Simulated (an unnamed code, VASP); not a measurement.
# Ca33S32 at 2 levels of theory: results, times and hardware

The system is a supercell of composition Ca33S32. A run at the HSE06 level (65 atoms, 1×1×1 shifted k mesh) finished in 40 s in the unnamed code, on one NVIDIA GB200 GPU and 8 threads of an Arm Neoverse V2.

Cell: 65 atoms, edges of 11.266 Å, angles of 90°, 22.00 Å³ per atom. Single point with forces, populations and analysis of states, run with the unnamed code. Settings: plane waves to 420 eV with PAW; a 1×1×1 shifted k mesh; spin-polarised; symmetry off. HSE06 took 40 s on one NVIDIA GB200 GPU and 8 threads of an Arm Neoverse V2. Result: largest force 0.059 eV/Å.

At one k point in this cell, the results of HSE06 may be off.

Cell: 65 atoms, edges of 11.266 Å, angles of 90°, 22.00 Å³ per atom. Its atoms' positions may differ from those above. Single point with forces and stress, run with VASP 6.6.1. Settings: plane waves to 400 eV with PAW (Ca_sv, S); a 1×1×1 shifted k mesh; no spin polarisation; symmetry off; PBEsol. Result: no gap, pressure 1.4 GPa, largest force 0.021 eV/Å.

The HSE06 run was launched with `dft run in.yaml --threads 8 --pin off --max-ram 118750MiB --runs-dir r --events-out ev --progress --plain --backend cuda --devices 0, --max-vram 170GiB`.

Each time is the wall time of a single run on a shared host, where other jobs can slow it. Other jobs may have used the GPU too. The times of the unnamed code are those of a development build of December 2026. With spin, its times can include a search for a lower state. The 1×1×1 mesh is coarse, and a denser one would cost more. The results hold for the settings shown, and need not be converged.
